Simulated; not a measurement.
# The cost of calculations on C2H6CdSe

C2H6CdSe has 10 atoms, and is taken here with a charge of +1 and with spin multiplicity 2. A run at the CCSD(T)/def2-SVP level (121 basis functions) needed 2.2 min, on 4 threads of an Intel Xeon at 2.5 GHz, building on an earlier run. Every run below took under five minutes.

Neighbour distances: Cd–Se 2.49 Å, Cd–C 2.13 Å, C–Se 1.99 Å, C–H 1.11 Å. Single points, computed with an electronic-structure code. Settings: unrestricted; no search from other starts; core potential; started from an earlier run. Each run used 4 threads of an Intel Xeon at 2.5 GHz.

| Method | Basis | Energy (hartree) | Correlation energy (hartree) | Wall time | Notes |
| --- | --- | --- | --- | --- | --- |
| PBE-D4 | def2-TZVP (186 functions) | −2648.43193 | – | 16 s |  |
| r²SCAN-D4 | def2-TZVP (186 functions) | −2648.89319 | – | 16 s |  |
| PBE0-D4 | def2-TZVP (186 functions) | −2648.51095 | – | 13 s |  |
| CCSD(T) | def2-SVP (121 functions) | −2646.22371 | −0.92504 | 2.2 min | 11 frozen orbitals |

No ratio to PBE-D4/def2-TZVP is drawn for r²SCAN-D4/def2-TZVP, PBE0-D4/def2-TZVP or CCSD(T)/def2-SVP, because of different settings or a start from an earlier run.

The CCSD(T)/def2-SVP run was launched with `dft run in.yaml --threads 4 --pin off --events-out ev --progress --plain --max-ram 3916MiB`.

Each time is the wall time of a single run on a host shared with other jobs, which makes it rough. The program was a development build of December 2026, and later builds may differ in speed. The results hold for the settings shown, and need not be converged.
